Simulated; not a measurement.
# CHFInSi at 3 levels of theory: results, times and hardware

CHFInSi (SMILES F[SiH][C][In]) has 5 atoms, and is taken here as neutral and with spin multiplicity 2. A run at the CCSD(T)/def2-SVP level (77 basis functions) needed 20 s, on 1 thread of an Intel Xeon Platinum 8375C (Ice Lake). Every run below took under a minute.

Neighbour distances: In–C 2.20 Å, Si–F 1.62 Å, Si–C 1.70 Å, Si–H 1.48 Å. Single points, computed with an electronic-structure code. Settings: unrestricted; core potential. Hardware for each run: 1 thread of an Intel Xeon Platinum 8375C (Ice Lake).
- MP2 (def2-TZVPP, 168 functions; 11 frozen orbitals): 33 s; energy −616.81445 hartree, correlation energy −0.74602 hartree
- CCSD(T) (def2-SVP, 77 functions; 11 frozen orbitals): 20 s; energy −616.26901 hartree, correlation energy −0.48771 hartree

No cost ratio is given, since the runs differ in settings. ⟨S²⟩ of the unrestricted determinant reaches 0.97, against 0.75 for a pure spin state.

Another geometry was used too. Neighbour distances: In–C 2.26 Å, Si–F 1.64 Å, Si–C 1.74 Å, Si–H 1.45 Å. Single point, run with an electronic-structure code. Settings: def2-SVP (77 functions); unrestricted; no search from other starts; core potential. r²SCAN-D4 took 4.2 s on 1 thread of an Intel Xeon Platinum 8375C (Ice Lake). Result: energy −617.88830 hartree.

The CCSD(T)/def2-SVP run was launched with `dft run input.yaml --threads 1 --pin off --max-ram 2610MiB --events-out events.jsonl --progress --plain --runs-dir runs`.

Times are wall-clock times, each measured once on a host shared with other jobs, which makes it rough. The program was a development build of December 2026, and later builds may differ in speed. Unless noted, its times include a search for a lower state from other starts. Results belong to these settings; their convergence is not shown here.
